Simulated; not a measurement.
# Timings for CH7BSiZn: HF and r²SCAN

CH7BSiZn (SMILES BC[SiH2][ZnH]) has 11 atoms, and is taken here as neutral and with spin multiplicity 1. A run at the r²SCAN-D4/def2-SVP level (112 basis functions) needed 6.0 s, on 2 threads of an AMD EPYC (Zen 3). Every run below took under a minute.

Neighbour distances include: Zn–Si 2.37 Å, Si–C 1.95 Å, B–C 1.53 Å, Zn–H 1.57 Å. Single points, computed with an electronic-structure code. Each run used 2 threads of an AMD EPYC (Zen 3).
- r²SCAN-D4 (def2-SVP, 112 functions; no search from other starts): 6.0 s; energy −2135.53183 hartree
- HF (STO-3G, 44 functions): 16 s; energy −2108.62531 hartree

No ratio is drawn from the two times, since the runs differ in settings.

The r²SCAN-D4/def2-SVP run was launched with `dft run input.yaml --threads 2 --pin off --max-ram 4350MiB --events-out events.jsonl --progress --plain --runs-dir runs`.

Each time is the wall time of a single run on a host shared with other jobs, which makes it rough. The program was a development build of December 2026, and later builds may differ in speed. Unless noted, its times include a search for a lower state from other starts. Results belong to these settings; their convergence is not shown here.
